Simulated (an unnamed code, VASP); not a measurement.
# What G₀W₀@PBE cost for NaYSe2

The system is a crystal of composition NaYSe2. A run at the G₀W₀@PBE level (4 atoms, 4×4×2 k mesh) took 3.3 min in the unnamed code, on 2 threads of an Arm Neoverse V1.

Cell: 4 atoms, space group P4/mmm, edges of 4.161, 4.161 and 5.652 Å, angles of 90°, 24.47 Å³ per atom. Single points, run with the unnamed code. Settings: no spin polarisation. Hardware for each run: 2 threads of an Arm Neoverse V1.
- G₀W₀@HSE06 (plane waves to 420 eV with PAW; 4×4×2 mesh; 368 empty bands; screening to 140 eV; contour deformation): 7.6 min; gap 1.51 eV
- G₀W₀@PBE (plane waves to 420 eV with PAW; 4×4×2 mesh; 368 empty bands; screening to 140 eV; contour deformation): 3.3 min; gap 1.25 eV
- G₀W₀@PBE (plane waves to 420 eV with PAW; 4×4×4 mesh; 159 empty bands; screening to 80 eV; contour deformation): 76 s; gap 1.25 eV
- G₀W₀@r²SCAN (plane waves to 500 eV with PAW; 4×4×2 mesh; 368 empty bands; screening to 140 eV; contour deformation): 3.7 min; gap 1.34 eV

No ratio to G₀W₀@HSE06 is drawn for G₀W₀@PBE (4×4×4 mesh) or G₀W₀@r²SCAN, since the runs differ in settings. The 1.51 eV of G₀W₀@HSE06 is a quasiparticle gap; its starting point has 0.92 eV.

The cell is the same as above. Single point with forces and stress, run with VASP 6.6.1. Settings: plane waves to 400 eV with PAW (Na_pv, Se, Y_sv); a 4×4×4 k mesh; no spin polarisation. HSE06 result: gap 1.02 eV, pressure −0.3 GPa.

The G₀W₀@PBE (4×4×2 mesh) run was launched with `dft run input.yaml --threads 2 --pin off --max-ram 3686MiB --backend cpu --events-out ev --progress --plain --runs-dir out`.

Times are wall-clock times, each measured once on a host shared with other jobs, which makes it rough. The unnamed code was a development build of December 2026, and later builds may differ in speed. Gaps are read on the k mesh, which can miss the band edges. The results hold for the settings shown, and need not be converged.
